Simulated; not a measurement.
# AlC128: results and run times by method

The system is a supercell of composition AlC128 with a charge of +2 per cell. A run at the HSE06 level (129 atoms, 1×1×1 shifted k mesh) needed 44 s, on one NVIDIA GB300 GPU and 8 threads of an Arm Neoverse V2. Every run below took under a minute.

Cell: 129 atoms, edges of 10.052 Å, angles of 60°, 5.57 Å³ per atom. Single point with forces, populations and analysis of states, run with an electronic-structure code. Settings: plane waves to 420 eV with PAW; a 1×1×1 shifted k mesh; spin-polarised; symmetry off. HSE06 took 44 s on one NVIDIA GB300 GPU and 8 threads of an Arm Neoverse V2. Result: largest force 0.255 eV/Å.

At one k point in this cell, the results of HSE06 may be off.

Starting cell: 129 atoms, edges of 10.052 Å, angles of 60°, 5.57 Å³ per atom. Its atoms' positions may differ from those above. Relaxation of the atoms, computed with an electronic-structure code. Further output: populations. Settings: plane waves to 420 eV with PAW; a 1×1×1 shifted k mesh; spin-polarised; symmetry off. PBEsol took 24 s on one NVIDIA GB300 GPU and 8 threads of an Arm Neoverse V2. Result: gap 0.76 eV, net moment 1.00 μB.

The HSE06 run was launched with `dft run in.yaml --threads 8 --pin off --max-ram 118750MiB --runs-dir r --events-out ev --progress --plain --backend cuda --devices 0,`.

Times are wall-clock times, each measured once on a host shared with other jobs, which makes it rough. Other jobs may have used the GPU too. The times of the program are those of a development build of December 2026. With spin, its times can include a search for a lower state. Gaps lie between the cell's highest filled and lowest empty level on the k mesh. The 1×1×1 mesh is coarse, and a denser one would cost more. Results belong to these settings; their convergence is not shown here.
